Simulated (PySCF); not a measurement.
The cost of calculations on C4H9O3

C4H9O3 (SMILES COC([O-])C(C)O) has 16 atoms, and is taken here with a charge of −1 and with spin multiplicity 1. An NMR calculation at the PBE0/pcSseg-1 level (164 basis functions) took 17 s in PySCF, on 1 thread of an Arm Neoverse V1. Every run below took under a minute.

Neighbour distances: C–O 1.31 to 1.48 Å, C–C 1.52 to 1.58 Å, O–H 1.02 Å, C–H 1.10 to 1.13 Å. NMR calculation, computed with PySCF 2.14.0 (with in-house routines). Settings: pcSseg-1 (164 functions); density fitting. PBE0 took 17 s on 1 thread of an Arm Neoverse V1. Result: mean C shielding 119.7 ppm, mean H shielding 28.45 ppm, HOMO–LUMO gap 6.86 eV.

The geometry is the same as above. Single point, run with PySCF 2.14.0 (with in-house routines). Settings: ma-def2-SVP (171 functions); density fitting. ωB97X-D3(BJ) took 8.4 s on 1 thread of an Arm Neoverse V1. Result: energy −383.39313 hartree, HOMO–LUMO gap 8.91 eV.

Each time is the wall time of a single run on a host shared with other jobs, which makes it rough. Results belong to these settings; their convergence is not shown here.
